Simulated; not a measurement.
# How long does B3LYP5 take for CH5FO2Si?

CH5FO2Si has 10 atoms, and is taken here with a charge of +1 and with spin multiplicity 2. A run at the B3LYP5/aug-cc-pVDZ level (164 basis functions) needed 4.2 s, on 4 threads of an Intel Xeon Platinum 8488C (Sapphire Rapids). Every run below took under a minute.

Neighbour distances include: Si–O 1.44 Å, Si–C 2.15 Å, C–F 1.40 Å, C–O 1.44 Å. The geometry need not be a minimum. Single point with forces, computed with an electronic-structure code. Settings: aug-cc-pVDZ (164 functions); unrestricted. B3LYP5 took 4.2 s on 4 threads of an Intel Xeon Platinum 8488C (Sapphire Rapids). Result: energy −580.36954 hartree.

Another geometry was used too. Neighbour distances include: Si–O 1.62 Å, Si–C 1.89 Å, C–F 1.46 Å, C–O 1.38 Å. The geometry need not be a minimum. Single point with forces, computed with an electronic-structure code. Settings: def2-SVPD (153 functions); unrestricted. ωB97X took 11 s on 4 threads of an Intel Xeon Platinum 8488C (Sapphire Rapids). Result: energy −580.14663 hartree.

The B3LYP5/aug-cc-pVDZ run was launched with `dft run in.yaml --threads 4 --pin off --events-out ev --progress --plain --max-ram 10444MiB`.

Each time is the wall time of a single run on a host shared with other jobs, which makes it rough. The times of the program are those of a development build of December 2026. Unless noted, its times include a search for a lower state from other starts. The results hold for the settings shown, and need not be converged.
